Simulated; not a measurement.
# InP2: results and run times by method

InP2 has 3 atoms, and is taken here with a charge of −1 and with spin multiplicity 1. A run at the CCSD(T)/def2-TZVPPD level (152 basis functions) finished in 4.6 s, on 4 threads of an AMD EPYC 9R45 (Zen 5), building on an earlier run.

Neighbour distances: In–P 2.66 Å, P–P 2.04 Å. Single points, computed with an electronic-structure code. Settings: no search from other starts; core potential; started from an earlier run. Each run used 4 threads of an AMD EPYC 9R45 (Zen 5).

| Method | Basis | Energy (hartree) | Correlation energy (hartree) | HOMO–LUMO gap (eV) | Wall time | Notes |
| --- | --- | --- | --- | --- | --- | --- |
| BLYP-D4 | def2-TZVPD (142 functions) | −872.90980 | – | 0.63 | 0.55 s |  |
| PBE-D4 | def2-TZVPD (142 functions) | −872.63705 | – | 0.63 | 0.50 s |  |
| r²SCAN-D4 | def2-TZVPD (142 functions) | −872.95394 | – | 0.80 | 1.1 s |  |
| HF | def2-TZVPD (142 functions) | −870.74645 | – | 6.19 | 0.45 s |  |
| HSE06-D4 | def2-TZVPD (142 functions) | −872.66598 | – | 1.45 | 0.75 s |  |
| PBE0-D4 | def2-TZVPD (142 functions) | −872.68033 | – | 2.20 | 0.75 s |  |
| PBE-QIDH | def2-TZVPD (142 functions) | −872.29167 | – | – | 1.4 s | 14 frozen orbitals |
| MP2 | def2-TZVPD (142 functions) | −871.32500 | −0.57853 | – | 0.85 s | 14 frozen orbitals |
| RPA@PBE | def2-TZVPD (142 functions) | −871.57546 | −0.87246 | – | 1.2 s | 14 frozen orbitals |
| CCSD(T) | def2-TZVPPD (152 functions) | −871.36816 | −0.62164 | – | 4.6 s | 14 frozen orbitals |

No ratio to PBE-D4/def2-TZVPD is drawn for the higher levels, because of different settings or a start from an earlier run. The highest filled level lies above zero in at least one run, where the extra charge is then held only by the finite basis.

The CCSD(T)/def2-TZVPPD run was launched with `dft run in.yaml --threads 4 --pin off --events-out ev --progress --plain --max-ram 3916MiB`.

Each time is the wall time of a single run on a host shared with other jobs, which makes it rough. The times of the program are those of a development build of December 2026. Results belong to these settings; their convergence is not shown here.
